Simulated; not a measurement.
Lu3HgH4: results and run times by method

The system is a crystal of composition Lu3HgH4. A run at the r²SCAN level (8 atoms, 10×10×4 k mesh) needed 28 s, on 1 thread of an Intel Xeon 6975P-C (Granite Rapids). Every run below took under a minute.

Cell: 8 atoms, space group P4/mmm, edges of 3.598, 3.598 and 8.561 Å, angles of 90°, 13.85 Å³ per atom. Single points with forces and stress, computed with an electronic-structure code. Settings: no spin polarisation. Hardware for each run: 1 thread of an Intel Xeon 6975P-C (Granite Rapids).

Method  Basis        k mesh   Gap (eV)  Pressure (GPa)  Largest force (eV/Å)  Wall time
PBE     PAW, 420 eV  6×6×4    none      0.0             0.058                 7.3 s
r²SCAN  PAW, 500 eV  10×10×4  none      −1.9            0.046                 28 s

No cost ratio is given, since the runs differ in settings.

The r²SCAN run was launched with:
    dft run input.yaml --threads 1 --pin off --max-ram 2560MiB --backend cpu --events-out ev --progress --plain --runs-dir out

Each time is the wall time of a single run on a host shared with other jobs, which makes it rough. The times of the program are those of a development build of December 2026. Results belong to these settings; their convergence is not shown here.
